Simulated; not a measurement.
# K8Ta7GaO24: results and run times by method

The system is a supercell of composition K8Ta7GaO24 with a charge of −2 per cell. A run at the HSE06 level (40 atoms, 1×1×1 shifted k mesh) finished in 22 s, on one NVIDIA H100 GPU and 2 threads of an AMD EPYC 7R13 (Zen 3).

Cell: 40 atoms, edges of 7.971 Å, angles of 90°, 12.66 Å³ per atom. Single point with forces, populations and analysis of states, run with an electronic-structure code. Settings: plane waves to 420 eV with PAW; a 1×1×1 shifted k mesh; no spin polarisation; symmetry off. HSE06 took 22 s on one NVIDIA H100 GPU and 2 threads of an AMD EPYC 7R13 (Zen 3). Result: gap 4.34 eV, largest force 0.199 eV/Å.

Starting cell: 40 atoms, edges of 7.971 Å, angles of 90°, 12.66 Å³ per atom. Its atoms' positions may differ from those above. Relaxation of the atoms, computed with an electronic-structure code. Further output: populations and fields on a grid. Settings: plane waves to 420 eV with PAW; a 1×1×1 shifted k mesh; no spin polarisation; symmetry off. PBEsol took 14 s on one NVIDIA H100 GPU and 2 threads of an AMD EPYC 7R13 (Zen 3). Result: gap 2.84 eV.

A busy host probably lengthened the run of PBEsol.

The HSE06 run was launched with `dft run in.yaml --threads 2 --pin off --max-ram 30400MiB --runs-dir r --events-out ev --progress --plain --backend cuda --devices 0, --max-vram 18GiB`.

Times are wall-clock times, each measured once on a host shared with other jobs, which makes it rough. Other jobs may have used the GPU too. The program was a development build of December 2026, and later builds may differ in speed. Gaps lie between the cell's highest filled and lowest empty level on the k mesh. The 1×1×1 mesh is coarse, and a denser one would cost more. Results belong to these settings; their convergence is not shown here.
